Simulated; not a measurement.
# How long does CCSD(T) take for C2H4Cl?

C2H4Cl has 7 atoms, and is taken here with a charge of −1 and with spin multiplicity 1. A run at the CCSD(T)/def2-TZVPPD level (193 basis functions) took 46 s, on 2 threads of an Arm Neoverse V2. Every run below took under a minute.

Neighbour distances: C–C 1.34 Å, Cl–H 1.34 Å, C–H 1.10 to 1.11 Å. No bond of normal length joins C2H3 and HCl, which come within 2.75 Å. Single points, computed with an electronic-structure code. Settings: def2-TZVPPD (193 functions). Each run used 2 threads of an Arm Neoverse V2.
- PBE-D4: 1.6 s; energy −538.48990 hartree
- r²SCAN-D4: 3.3 s; energy −538.69614 hartree
- B3LYP-D4: 2.7 s; energy −538.81274 hartree
- PBE0-D4: 2.3 s; energy −538.52599 hartree, HOMO–LUMO gap 3.05 eV
- ωB97M-V: 8.5 s; energy −538.70461 hartree
- CCSD(T) (7 frozen orbitals): 46 s; energy −538.11263 hartree, correlation energy −0.62843 hartree

On like hardware and at like settings, r²SCAN-D4 took about 2.0 times as long as PBE-D4, ωB97M-V about 5.2 times and CCSD(T) about 28 times. The highest filled level lies above zero in at least one run, where the extra charge is then held only by the finite basis.

The CCSD(T) run was launched with `dft run in.yaml --threads 2 --pin off --events-out ev --progress --plain --max-ram 4352MiB`.

Each time is the wall time of a single run on a shared host, where other jobs can slow it. The program was a development build of December 2026, and later builds may differ in speed. Unless noted, its times include a search for a lower state from other starts. The results hold for the settings shown, and need not be converged.
